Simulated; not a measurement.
# Timings for AlSi2H5O: HF and r²SCAN

AlSi2H5O has 9 atoms, and is taken here with a charge of +1 and with spin multiplicity 2. A run at the r²SCAN-D4/def2-SVP level (93 basis functions) finished in 3.6 s, on 2 threads of an Intel Xeon at 2.7 GHz. Every run below took under ten seconds.

Neighbour distances include: Al–Si 2.46 Å, Si–O 1.71 Å, Al–O 1.64 Å, Si–H 1.46 to 1.49 Å. Single points, run with an electronic-structure code. Settings: unrestricted. Hardware for each run: 2 threads of an Intel Xeon at 2.7 GHz.

| Method | Basis | Energy (hartree) | Wall time | Notes |
| --- | --- | --- | --- | --- |
| r²SCAN-D4 | def2-SVP (93 functions) | −898.91852 | 3.6 s | no search from other starts |
| HF | STO-3G (37 functions) | −886.81169 | 0.94 s |  |

No cost ratio is given, since the runs differ in settings.

The r²SCAN-D4/def2-SVP run was launched with `dft run input.yaml --threads 2 --pin off --max-ram 4350MiB --events-out events.jsonl --progress --plain --runs-dir runs`.

Times are wall-clock times, each measured once on a host shared with other jobs, which makes it rough. The times of the program are those of a development build of December 2026. Unless noted, its times include a search for a lower state from other starts. The results hold for the settings shown, and need not be converged.
